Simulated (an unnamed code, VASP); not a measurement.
# NaHgCl3: results and run times by method

The system is a crystal of composition NaHgCl3. A run at the HSE06 level (5 atoms, 2×2×2 k mesh) took 9.6 s in the unnamed code, on 4 threads of an Arm Neoverse V1.

Cell: 5 atoms, space group Pm-3m, edges of 5.247 Å, angles of 90°, 28.88 Å³ per atom. Single points with forces and stress, computed with the unnamed code. Settings: no spin polarisation.

| Method | Basis | k mesh | Gap (eV) | Pressure (GPa) | Wall time | Hardware | Notes |
| --- | --- | --- | --- | --- | --- | --- | --- |
| PBE | PAW, 420 eV | 6×6×6 | none | 1.0 | 2.8 s | 2 threads, Arm Neoverse V2 | also bands on a path |
| r²SCAN | PAW, 500 eV | 4×4×4 | none | 0.0 | 2.5 s | 4 threads, Arm Neoverse V1 |  |
| HSE06 | PAW, 420 eV | 2×2×2 | 0.51 | 0.3 | 9.6 s | 4 threads, Arm Neoverse V1 |  |

No ratio to PBE is drawn for r²SCAN or HSE06, since the runs differ in hardware and settings.

The cell is the same as above. Single points, run with VASP 6.6.1. Settings: no spin polarisation.

| Method | Basis | k mesh | Gap (eV) | Pressure (GPa) | Hardware | Notes |
| --- | --- | --- | --- | --- | --- | --- |
| PBE | PAW (Cl, Hg, Na_pv), 500 eV | 6×6×6 | none | 1.1 | 1 MPI rank, AMD EPYC (Zen 5) | also fields on a grid |
| r²SCAN | PAW (Cl, Hg, Na_pv), 550 eV | 2×2×2 | none | 0.1 | 1 MPI rank, Intel Xeon |  |
| HSE06 | PAW (Cl, Hg, Na_pv), 400 eV | 2×2×2 | 0.50 | 0.3 | 1 MPI rank, Intel Xeon | also fields on a grid |

Starting cell: 5 atoms, space group Pm-3m, edges of 5.201 Å, angles of 90°, 28.15 Å³ per atom. Relaxation of cell and atoms, run with the unnamed code. Settings: plane waves to 500 eV with PAW; a 4×4×4 k mesh; no spin polarisation. r²SCAN+rVV10 took 14 s on 2 threads of an AMD EPYC 7R13 (Zen 3). Result: relaxed volume 28.36 Å³/atom, no gap.

The HSE06 (unnamed code) run was launched with `dft run input.yaml --threads 4 --pin off --max-ram 4608MiB --backend cpu --events-out ev --progress --plain --runs-dir out`.

Times are wall-clock times, each measured once on a shared host, where other jobs can slow it. The times of the unnamed code are those of a development build of December 2026. Gaps are read on the k mesh, which can miss the band edges. The 2×2×2 mesh is coarse, and a denser one would cost more. The results hold for the settings shown, and need not be converged.
